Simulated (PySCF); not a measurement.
How long does CCSD(T) take for C2H4?

C2H4 has 6 atoms, and is taken here as neutral and with spin multiplicity 3, which need not be its ground state. A run at the CCSD(T)/ma-def2-TZVP level (94 basis functions) needed 78 s in PySCF, on 1 thread of an Intel Xeon Platinum 8259CL (Cascade Lake). Every run below took under five minutes.

Neighbour distances: C–C 1.35 Å, C–H 1.10 to 1.33 Å. Single points, run with PySCF 2.14.0 (with in-house routines). Settings: ma-def2-TZVP (94 functions); unrestricted. Hardware for each run: 1 thread of an Intel Xeon Platinum 8259CL (Cascade Lake).

Method       Energy (hartree)  Correlation energy (hartree)  Dipole (D)  Wall time  Notes
HF           −77.88094         –                             0.86        0.71 s     density fitting
PBE0-D3(BJ)  −78.32178         –                             0.98        2.5 s      density fitting
MP2          −78.17848         −0.29751                      –           2.3 s      2 frozen orbitals
CCSD(T)      −78.22204         −0.34107                      –           78 s       2 frozen orbitals

No ratio to HF is drawn for PBE0-D3(BJ), MP2 or CCSD(T), because of different settings or a very short run. MP2 gives 87 % of the correlation energy of CCSD(T).

Each time is the wall time of a single run on a shared host, where other jobs can slow it. Results belong to these settings; their convergence is not shown here.
